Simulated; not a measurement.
# What r²SCAN and PBE0 cost for CBSe2

CBSe2 (SMILES [Se]=BC#[Se+]) has 4 atoms, and is taken here with a charge of +1 and with spin multiplicity 3, which need not be its ground state. A run at the PBE0/def2-TZVPD level (188 basis functions) needed 57 s, on 2 threads of an Arm Neoverse V1. Every run below took under a minute.

Neighbour distances: C–Se 1.64 Å, B–Se 1.73 Å, B–C 1.47 Å. Single point, run with an electronic-structure code. Settings: def2-TZVPD (188 functions); unrestricted. PBE0 took 57 s on 2 threads of an Arm Neoverse V1. Result: energy −4865.03692 hartree.

Another geometry was used too. Neighbour distances: C–Se 1.65 Å, B–Se 1.72 Å, B–C 1.43 Å. Single point, computed with an electronic-structure code. Settings: def2-SVP (92 functions); unrestricted; no search from other starts. r²SCAN-D4 took 30 s on 2 threads of an Arm Neoverse V1. Result: energy −4864.98752 hartree.

The PBE0/def2-TZVPD run was launched with `dft run input.yaml --threads 2 --pin off --max-ram 4350MiB --events-out events.jsonl --progress --plain --runs-dir runs`.

Times are wall-clock times, each measured once on a host shared with other jobs, which makes it rough. The times of the program are those of a development build of December 2026. Unless noted, its times include a search for a lower state from other starts. The results hold for the settings shown, and need not be converged.
